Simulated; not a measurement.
# The cost of calculations on CH6OSSi2

CH6OSSi2 (SMILES SC1O[SiH2][SiH2]1) has 11 atoms, and is taken here as neutral and with spin multiplicity 1. A run at the CCSD(T)/def2-TZVPP level (272 basis functions) needed 3.6 min, on 4 threads of an Arm Neoverse V1. Every run below took under five minutes.

Neighbour distances include: Si–Si 2.32 Å, C–S 1.80 Å, Si–O 1.68 Å, Si–C 1.94 Å. Single points, computed with an electronic-structure code. Hardware for each run: 4 threads of an Arm Neoverse V1.

| Method | Basis | Energy (hartree) | Correlation energy (hartree) | HOMO–LUMO gap (eV) | Dipole (D) | Wall time | Notes |
| --- | --- | --- | --- | --- | --- | --- | --- |
| PBE-D4 | def2-TZVPP (272 functions) | −1093.59775 | – | 4.62 | 1.14 | 3.3 s | also forces |
| r²SCAN-D4 | def2-TZVPP (272 functions) | −1094.05386 | – | 5.20 | 1.22 | 7.0 s | also forces |
| PBE0-D4 | def2-TZVPP (272 functions) | −1093.69046 | – | 6.71 | – | 4.4 s |  |
| ωB97M-V | def2-TZVPP (272 functions) | −1094.08192 | – | 10.62 | 1.29 | 17 s | also forces |
| ωB97X-V | def2-TZVPP (272 functions) | −1094.00654 | – | 11.10 | – | 12 s |  |
| B2PLYP | def2-TZVPP (272 functions) | −1093.73528 | – | – | – | 8.5 s | 17 frozen orbitals |
| MP2 | def2-QZVPP (504 functions) | −1092.61366 | −0.88396 | – | – | 30 s | 17 frozen orbitals |
| CCSD(T) | def2-TZVPP (272 functions) | −1092.60922 | −0.91418 | – | – | 3.6 min | 17 frozen orbitals |

At the same numerical settings on the same kind of machine, r²SCAN-D4/def2-TZVPP took about 2.2 times as long as PBE-D4/def2-TZVPP, and ωB97M-V/def2-TZVPP about 5.1 times. No ratio to PBE-D4/def2-TZVPP is drawn for the other higher levels, since the runs differ in settings.

The CCSD(T)/def2-TZVPP run was launched with `dft run in.yaml --threads 4 --pin off --events-out ev --progress --plain --max-ram 10444MiB`.

Each time is the wall time of a single run on a shared host, where other jobs can slow it. The times of the program are those of a development build of December 2026. Unless noted, its times include a search for a lower state from other starts. Results belong to these settings; their convergence is not shown here.
